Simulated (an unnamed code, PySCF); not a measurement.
# C4H7F3S at 4 levels of theory: results, times and hardware

C4H7F3S (SMILES FC(F)(F)CCCS) has 15 atoms, and is taken here as neutral and with spin multiplicity 1. A run at the CCSD(T)/def2-SVP level (151 basis functions) needed 60 s in the unnamed code, on 4 threads of an Arm Neoverse V1.

Neighbour distances include: C–S 1.84 Å, C–F 1.35 to 1.36 Å, C–C 1.51 to 1.53 Å, S–H 1.36 Å. Single points, computed with the unnamed code. Hardware for each run: 4 threads of an Arm Neoverse V1.

| Method | Basis | Energy (hartree) | Correlation energy (hartree) | Wall time | Notes |
| --- | --- | --- | --- | --- | --- |
| MP2 | def2-TZVPP (357 functions) | −853.21593 | −1.60147 | 12 s | 12 frozen orbitals |
| CCSD(T) | def2-SVP (151 functions) | −852.27084 | −1.33878 | 60 s | 12 frozen orbitals |

No ratio is drawn from the two times, since the runs differ in settings.

Another geometry was used too. Neighbour distances include: C–S 1.83 Å, C–F 1.34 Å, C–C 1.52 to 1.53 Å, S–H 1.33 Å. NMR calculation, computed with PySCF 2.14.0 (with in-house routines). Settings: pcSseg-1 (178 functions); density fitting; PBE0. Result: mean C shielding 129.1 ppm, mean H shielding 29.52 ppm, HOMO–LUMO gap 7.52 eV.

Neighbour distances include: C–S 1.83 Å, C–F 1.34 Å, C–C 1.52 to 1.53 Å, S–H 1.33 Å. Single point, run with the unnamed code. Settings: def2-SVP (151 functions); no search from other starts. r²SCAN-D4 took 2.6 s on 4 threads of an Arm Neoverse V1. Result: energy −853.66615 hartree.

The CCSD(T)/def2-SVP run was launched with `dft run input.yaml --threads 4 --pin off --max-ram 7830MiB --events-out events.jsonl --progress --plain --runs-dir runs`.

Each time is the wall time of a single run on a host shared with other jobs, which makes it rough. The times of the unnamed code are those of a development build of December 2026. Unless noted, its times include a search for a lower state from other starts. The results hold for the settings shown, and need not be converged.
